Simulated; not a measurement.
# CHBGe: results and run times by method

CHBGe (SMILES B=[C]=[Ge]) has 4 atoms, and is taken here as neutral and with spin multiplicity 3, which need not be its ground state. A run at the CCSD(T)/def2-TZVPP level (124 basis functions) finished in 2.7 min, on 1 thread of an Intel Xeon at 2.5 GHz (Skylake/Cascade Lake). Every run below took under five minutes.

Neighbour distances: Ge–C 1.91 Å, B–C 1.38 Å, B–H 1.15 Å. Single points, run with an electronic-structure code. Settings: unrestricted. Hardware for each run: 1 thread of an Intel Xeon at 2.5 GHz (Skylake/Cascade Lake).

| Method | Basis | Energy (hartree) | Wall time | Notes |
| --- | --- | --- | --- | --- |
| r²SCAN-D4 | def2-SVP (65 functions) | −2140.03215 | 15 s | no search from other starts |
| HF | STO-3G (29 functions) | −2113.90224 | 6.9 s |  |

No cost ratio is given, since the runs differ in settings.

Another geometry was used too. Neighbour distances: Ge–C 1.92 Å, B–C 1.39 Å, B–H 1.18 Å. Single point, computed with an electronic-structure code. Settings: def2-TZVPP (124 functions); unrestricted. CCSD(T) (11 frozen orbitals) took 2.7 min on 1 thread of an Intel Xeon at 2.5 GHz (Skylake/Cascade Lake). Result: energy −2138.84505 hartree, correlation energy −0.45833 hartree.

Another geometry was used too. Neighbour distances: Ge–C 1.77 Å, B–C 1.37 Å, B–H 1.18 Å. Single point, run with an electronic-structure code. Settings: def2-TZVPD (137 functions); unrestricted. PBE0 took 43 s on 1 thread of an Intel Xeon at 2.5 GHz (Skylake/Cascade Lake). Result: energy −2140.05310 hartree.

The CCSD(T)/def2-TZVPP run was launched with `dft run input.yaml --threads 1 --pin off --max-ram 2610MiB --events-out events.jsonl --progress --plain --runs-dir runs`.

Each time is the wall time of a single run on a shared host, where other jobs can slow it. The times of the program are those of a development build of December 2026. Unless noted, its times include a search for a lower state from other starts. Results belong to these settings; their convergence is not shown here.
